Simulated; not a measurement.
# CH7GaN2O: results and run times by method

CH7GaN2O (SMILES NC[O][GaH][NH2]) has 12 atoms, and is taken here as neutral and with spin multiplicity 1. A run at the r²SCAN-D4/def2-SVP level (123 basis functions) took 2.7 s, on 2 threads of an Arm Neoverse V1.

Neighbour distances include: Ga–O 1.72 Å, Ga–N 1.83 Å, C–O 1.42 Å, C–N 1.43 Å. Single points, run with an electronic-structure code. Each run used 2 threads of an Arm Neoverse V1.

| Method | Basis | Energy (hartree) | HOMO–LUMO gap (eV) | Wall time | Notes |
| --- | --- | --- | --- | --- | --- |
| r²SCAN-D4 | def2-SVP (123 functions) | −2151.37316 | 5.20 | 2.7 s | no search from other starts |
| HF | STO-3G (45 functions) | −2123.70449 | – | 0.30 s |  |

No ratio is drawn from the two times, since the runs differ in settings.

The r²SCAN-D4/def2-SVP run was launched with `dft run input.yaml --threads 2 --pin off --max-ram 5220MiB --events-out events.jsonl --progress --plain --runs-dir runs`.

Each time is the wall time of a single run on a shared host, where other jobs can slow it. The times of the program are those of a development build of December 2026. Unless noted, its times include a search for a lower state from other starts. The results hold for the settings shown, and need not be converged.
